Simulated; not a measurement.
# The cost of calculations on CH5GaSi

CH5GaSi has 8 atoms, and is taken here with a charge of +1 and with spin multiplicity 2. A run at the r²SCAN-D4/def2-SVP level (89 basis functions) took 4.5 s, on 2 threads of an Intel Xeon at 2.5 GHz (Skylake/Cascade Lake). Every run below took under a minute.

Neighbour distances: Si–C 1.92 Å, Si–H 1.47 Å, C–H 1.09 Å. No bond of normal length joins CH5Si and Ga, which come within 2.96 Å. Single points, run with an electronic-structure code. Settings: unrestricted. Hardware for each run: 2 threads of an Intel Xeon at 2.5 GHz (Skylake/Cascade Lake).

| Method | Basis | Energy (hartree) | Wall time | Notes |
| --- | --- | --- | --- | --- |
| r²SCAN-D4 | def2-SVP (89 functions) | −2254.73679 | 4.5 s | no search from other starts |
| HF | STO-3G (37 functions) | −2226.67629 | 14 s |  |

No cost ratio is given, since the runs differ in settings. ⟨S²⟩ of the unrestricted determinant reaches 1.76, against 0.75 for a pure spin state.

The r²SCAN-D4/def2-SVP run was launched with `dft run input.yaml --threads 2 --pin off --max-ram 4350MiB --events-out events.jsonl --progress --plain --runs-dir runs`.

Times are wall-clock times, each measured once on a host shared with other jobs, which makes it rough. The times of the program are those of a development build of December 2026. Unless noted, its times include a search for a lower state from other starts. The results hold for the settings shown, and need not be converged.
